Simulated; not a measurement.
How long does r²SCAN take for BeSnSiH6S?

BeSnSiH6S has 10 atoms, and is taken here as neutral and with spin multiplicity 1. A run at the r²SCAN-D4/def2-SVP level (101 basis functions) finished in 2.6 s, on 2 threads of an Arm Neoverse V1. Every run below took under ten seconds.

Neighbour distances include: Sn–S 2.46 Å, Be–Sn 2.90 Å, Si–S 2.17 Å, Be–S 2.12 Å. Single points, computed with an electronic-structure code. Hardware for each run: 2 threads of an Arm Neoverse V1.

Method     Basis                     Energy (hartree)  Wall time  Notes
r²SCAN-D4  def2-SVP (101 functions)  −920.13889        2.6 s      no search from other starts; core potential
HF         STO-3G (56 functions)     −6660.05243       0.52 s

No cost ratio is given, since the runs differ in settings.

The r²SCAN-D4/def2-SVP run was launched with:
    dft run input.yaml --threads 2 --pin off --max-ram 4350MiB --events-out events.jsonl --progress --plain --runs-dir runs

Times are wall-clock times, each measured once on a shared host, where other jobs can slow it. The program was a development build of December 2026, and later builds may differ in speed. Unless noted, its times include a search for a lower state from other starts. Results belong to these settings; their convergence is not shown here.
